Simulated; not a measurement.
# C3H6AlFO: results and run times by method

C3H6AlFO has 12 atoms, and is taken here as neutral and with spin multiplicity 1. A run at the CCSD(T)/def2-SVP level (118 basis functions) took 17 s, on 2 threads of an Arm Neoverse V1.

Neighbour distances include: Al–F 1.67 Å, Al–O 1.71 Å, Al–C 1.93 Å, C–O 1.35 Å. Single points, computed with an electronic-structure code. Each run used 2 threads of an Arm Neoverse V1.

| Method | Basis | Energy (hartree) | Correlation energy (hartree) | Wall time | Notes |
| --- | --- | --- | --- | --- | --- |
| MP2 | def2-TZVPP (281 functions) | −534.62825 | −1.05872 | 8.1 s | 10 frozen orbitals |
| CCSD(T) | def2-SVP (118 functions) | −534.03748 | −0.90577 | 17 s | 10 frozen orbitals |

No ratio is drawn from the two times, since the runs differ in settings.

Another geometry was used too. Neighbour distances include: Al–F 1.66 Å, Al–O 1.66 Å, Al–C 1.98 Å, C–O 1.35 Å. Single point, computed with an electronic-structure code. Settings: def2-SVP (118 functions); no search from other starts. r²SCAN-D4 took 2.6 s on 2 threads of an Arm Neoverse V1. Result: energy −535.05467 hartree, HOMO–LUMO gap 5.41 eV.

The CCSD(T)/def2-SVP run was launched with `dft run input.yaml --threads 2 --pin off --max-ram 5220MiB --events-out events.jsonl --progress --plain --runs-dir runs`.

Each time is the wall time of a single run on a host shared with other jobs, which makes it rough. The program was a development build of December 2026, and later builds may differ in speed. Unless noted, its times include a search for a lower state from other starts. The results hold for the settings shown, and need not be converged.
